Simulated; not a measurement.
# Si2HOF at 3 levels of theory: results, times and hardware

Si2HOF has 5 atoms, and is taken here as neutral and with spin multiplicity 1. A run at the PBE0/def2-TZVPD level (175 basis functions) finished in 2.1 s, on 1 thread of an Intel Xeon 6975P-C (Granite Rapids).

Neighbour distances: Si–F 1.65 Å, Si–O 1.53 to 1.93 Å, Si–H 1.50 Å. Single points, computed with an electronic-structure code. Hardware for each run: 1 thread of an Intel Xeon at 2.7 GHz.
- r²SCAN-D4 (def2-SVP, 69 functions; no search from other starts): 1.4 s; energy −754.21874 hartree, HOMO–LUMO gap 1.94 eV
- HF (STO-3G, 29 functions): 0.16 s; energy −743.61645 hartree

No ratio is drawn from the two times, since the runs differ in settings.

Another geometry was used too. Neighbour distances: Si–F 1.59 Å, Si–O 1.57 to 1.76 Å, Si–H 1.49 Å. Single point, run with an electronic-structure code. Settings: def2-TZVPD (175 functions); no search from other starts. PBE0 took 2.1 s on 1 thread of an Intel Xeon 6975P-C (Granite Rapids). Result: energy −754.34542 hartree.

The PBE0/def2-TZVPD run was launched with `dft run input.yaml --threads 1 --pin off --max-ram 2610MiB --events-out events.jsonl --progress --plain --runs-dir runs`.

Each time is the wall time of a single run on a host shared with other jobs, which makes it rough. The program was a development build of December 2026, and later builds may differ in speed. Unless noted, its times include a search for a lower state from other starts. Results belong to these settings; their convergence is not shown here.
